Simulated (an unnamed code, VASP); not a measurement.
# Timings for Al2S3O12: PBE and r²SCAN

The system is a periodic cell of composition Al2S3O12. A run at the r²SCAN level (34 atoms, 4×4×4 k mesh) took 2.4 min in the unnamed code, on 1 thread of an Intel Xeon Platinum 8259CL (Cascade Lake). Every run below took under ten minutes.

Cell: 34 atoms, space group R-3c, edges of 8.605 Å, angles of 57.5°, 12.47 Å³ per atom. Single points with forces, stress, populations and field gradients, computed with the unnamed code. Settings: a 4×4×4 k mesh; no spin polarisation. Hardware for each run: 1 thread of an Intel Xeon Platinum 8259CL (Cascade Lake).

| Method | Basis | Gap (eV) | Pressure (GPa) | Largest force (eV/Å) | Wall time |
| --- | --- | --- | --- | --- | --- |
| PBE | PAW, 420 eV | 5.73 | 1.9 | 0.415 | 86 s |
| r²SCAN | PAW, 500 eV | 6.54 | −3.9 | 0.275 | 2.4 min |

No ratio is drawn from the two times, since the runs differ in settings.

The cell is the same as above. Single point with forces, stress and field gradients, run with VASP 6.6.1. Settings: plane waves to 580 eV with PAW (Al, O, S); a 4×4×4 k mesh; no spin polarisation. r²SCAN result: gap 6.49 eV, pressure −5.7 GPa, largest force 0.485 eV/Å.

The r²SCAN (unnamed code) run was launched with `dft run input.yaml --threads 1 --pin off --max-ram 2560MiB --backend cpu --events-out ev --progress --plain --runs-dir out`.

Times are wall-clock times, each measured once on a shared host, where other jobs can slow it. The times of the unnamed code are those of a development build of December 2026. Gaps are read on the k mesh, which can miss the band edges. The results hold for the settings shown, and need not be converged.
